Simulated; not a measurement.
# How long does CCSD(T) take for BH4F?

BH4F has 6 atoms, and is taken here as neutral and with spin multiplicity 1. A run at the CCSD(T)/def2-TZVPP level (118 basis functions) took 3.0 s, on 2 threads of an Arm Neoverse V2. Every run below took under ten seconds.

Neighbour distances: B–F 1.32 Å, B–H 1.20 Å, H–H 0.75 Å. No bond of normal length joins BH2F and H2, which come within 2.85 Å. Single points, computed with an electronic-structure code. Each one ran with 2 threads of an Arm Neoverse V2.

| Method | Basis | Energy (hartree) | Correlation energy (hartree) | HOMO–LUMO gap (eV) | Wall time | Notes |
| --- | --- | --- | --- | --- | --- | --- |
| LDA | def2-TZVPP (118 functions) | −126.16855 | – | – | 0.35 s |  |
| PBE-D4 | def2-TZVPP (118 functions) | −127.00001 | – | – | 0.55 s |  |
| B97M-V | def2-TZVPP (118 functions) | −127.12311 | – | – | 2.5 s |  |
| r²SCAN-D4 | def2-TZVPP (118 functions) | −127.08711 | – | – | 1.1 s |  |
| B3LYP-D4 | def2-TZVPP (118 functions) | −127.17055 | – | – | 0.60 s |  |
| PBE0-D4 | def2-TZVPP (118 functions) | −127.01124 | – | 8.28 | 0.60 s |  |
| ωB97M-V | def2-TZVPP (118 functions) | −127.09635 | – | – | 2.1 s |  |
| B2PLYP | def2-TZVPP (118 functions) | −127.06979 | – | – | 0.90 s | 2 frozen orbitals |
| MP2 | def2-QZVPP (234 functions) | −126.93934 | −0.42043 | – | 2.3 s | 2 frozen orbitals |
| RPA@PBE | def2-TZVPP (118 functions) | −127.14386 | −0.65499 | – | 1.0 s | 2 frozen orbitals |
| CCSD(T) | def2-TZVPP (118 functions) | −126.93260 | −0.42030 | – | 3.0 s | 2 frozen orbitals |

At the same numerical settings on the same kind of machine, ωB97M-V/def2-TZVPP took about 0.82 times as long as B97M-V/def2-TZVPP, RPA@PBE/def2-TZVPP about 0.40 times and CCSD(T)/def2-TZVPP about 1.2 times. A ratio under one can come from fewer iterations or a quieter host. No ratio to B97M-V/def2-TZVPP is drawn for the other higher levels, because of different settings or a very short run.

The CCSD(T)/def2-TZVPP run was launched with `dft run in.yaml --threads 2 --pin off --events-out ev --progress --plain --max-ram 4352MiB`.

Times are wall-clock times, each measured once on a shared host, where other jobs can slow it. The times of the program are those of a development build of December 2026. Unless noted, its times include a search for a lower state from other starts. The results hold for the settings shown, and need not be converged.
